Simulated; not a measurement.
# The cost of calculations on Y2AlN3

The system is a crystal of composition Y2AlN3. A run at the r²SCAN level (6 atoms, 10×10×10 k mesh) needed 12 s, on 2 threads of an Arm Neoverse V2. Every run below took under a minute.

Cell: 6 atoms, space group I4/mmm, edges of 7.249 Å, angles of 153°, 153° and 38.5°, 13.03 Å³ per atom. Single points with forces, stress and bands on a path, computed with an electronic-structure code. Settings: a 10×10×10 k mesh; no spin polarisation. Each run used 2 threads of an Arm Neoverse V2.

| Method | Basis | Gap (eV) | Pressure (GPa) | Largest force (eV/Å) | Wall time |
| --- | --- | --- | --- | --- | --- |
| PBE | PAW, 420 eV | 0.50 | 2.1 | 0.105 | 6.1 s |
| r²SCAN | PAW, 500 eV | 0.91 | 0.0 | 0.001 | 12 s |

No ratio is drawn from the two times, since the runs differ in settings.

The r²SCAN run was launched with `dft run input.yaml --threads 2 --pin off --max-ram 3686MiB --backend cpu --events-out ev --progress --plain --runs-dir out`.

Times are wall-clock times, each measured once on a host shared with other jobs, which makes it rough. The program was a development build of December 2026, and later builds may differ in speed. Gaps are read on the k mesh, which can miss the band edges. Results belong to these settings; their convergence is not shown here.
